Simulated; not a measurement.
# C5H6N2Se at 2 levels of theory: results, times and hardware

C5H6N2Se (SMILES Cc1nnccc1[SeH]) has 14 atoms, and is taken here as neutral and with spin multiplicity 1. A run at the r²SCAN-D4/def2-SVP level (160 basis functions) took 2.8 s, on 4 threads of an Arm Neoverse V1. Every run below took under ten seconds.

Neighbour distances include: C–Se 1.92 Å, N–N 1.30 Å, C–N 1.32 Å, C–C 1.38 to 1.49 Å. Single points, computed with an electronic-structure code. Each run used 4 threads of an Arm Neoverse V1.

| Method | Basis | Energy (hartree) | Wall time | Notes |
| --- | --- | --- | --- | --- |
| r²SCAN-D4 | def2-SVP (160 functions) | −2704.46376 | 2.8 s | no search from other starts |
| HF | STO-3G (59 functions) | −2671.49579 | 0.32 s |  |

No cost ratio is given, since the runs differ in settings.

The r²SCAN-D4/def2-SVP run was launched with `dft run input.yaml --threads 4 --pin off --max-ram 7830MiB --events-out events.jsonl --progress --plain --runs-dir runs`.

Each time is the wall time of a single run on a shared host, where other jobs can slow it. The program was a development build of December 2026, and later builds may differ in speed. Unless noted, its times include a search for a lower state from other starts. Results belong to these settings; their convergence is not shown here.
